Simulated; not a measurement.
# How long does r²SCAN take for InGaBHO?

InGaBHO has 5 atoms, and is taken here as neutral and with spin multiplicity 1. A run at the r²SCAN-D4/def2-SVP level (91 basis functions) finished in 1.6 s, on 1 thread of an Intel Xeon 6975P-C (Granite Rapids). Every run below took under ten seconds.

Neighbour distances: In–O 2.27 Å, B–O 1.22 Å. No bond of normal length joins InBO, Ga and H, which come within 2.34 Å. Single points, computed with an electronic-structure code. Hardware for each run: 1 thread of an Intel Xeon 6975P-C (Granite Rapids).
- r²SCAN-D4 (def2-SVP, 91 functions; no search from other starts; core potential): 1.6 s; energy −2215.36536 hartree, HOMO–LUMO gap 2.77 eV
- HF (STO-3G, 56 functions): 4.5 s; energy −7682.41218 hartree

No ratio is drawn from the two times, since the runs differ in settings.

The r²SCAN-D4/def2-SVP run was launched with `dft run input.yaml --threads 1 --pin off --max-ram 2610MiB --events-out events.jsonl --progress --plain --runs-dir runs`.

Times are wall-clock times, each measured once on a host shared with other jobs, which makes it rough. The times of the program are those of a development build of December 2026. Unless noted, its times include a search for a lower state from other starts. Results belong to these settings; their convergence is not shown here.
